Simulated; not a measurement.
# How long does PBE0 take for C3H5FGe?

C3H5FGe (SMILES F[CH]1C=[CH][GeH2]1) has 10 atoms, and is taken here as neutral and with spin multiplicity 1. A geometry optimisation at the PBE0-D4/def2-TZVP level (202 basis functions) finished in 23 s, on 4 threads of an Arm Neoverse V2. Every run below took under a minute.

Neighbour distances at the start include: Ge–C 1.96 to 2.04 Å, C–F 1.39 Å, C–C 1.36 to 1.51 Å, Ge–H 1.55 to 1.56 Å. Geometry optimisation, run with an electronic-structure code. Settings: def2-TZVP (202 functions). PBE0-D4 took 23 s on 4 threads of an Arm Neoverse V2. Result: energy −2293.69842 hartree, dipole 1.74 D.

Neighbour distances at the start include: Ge–C 1.82 to 1.93 Å, C–F 1.33 Å, C–C 1.43 to 1.50 Å, Ge–H 1.54 to 1.56 Å. Geometry optimisation, computed with an electronic-structure code. Settings: def2-SVP (113 functions). PBE-D4 took 9.0 s on 4 threads of an Arm Neoverse V2. Result: energy −2293.11978 hartree, dipole 1.45 D.

The PBE0-D4/def2-TZVP run was launched with `dft run in.yaml --threads 4 --pin off --events-out ev --progress --plain --max-ram 10444MiB`.

Times are wall-clock times, each measured once on a shared host, where other jobs can slow it. The times of the program are those of a development build of December 2026. Unless noted, its times include a search for a lower state from other starts. Results belong to these settings; their convergence is not shown here.
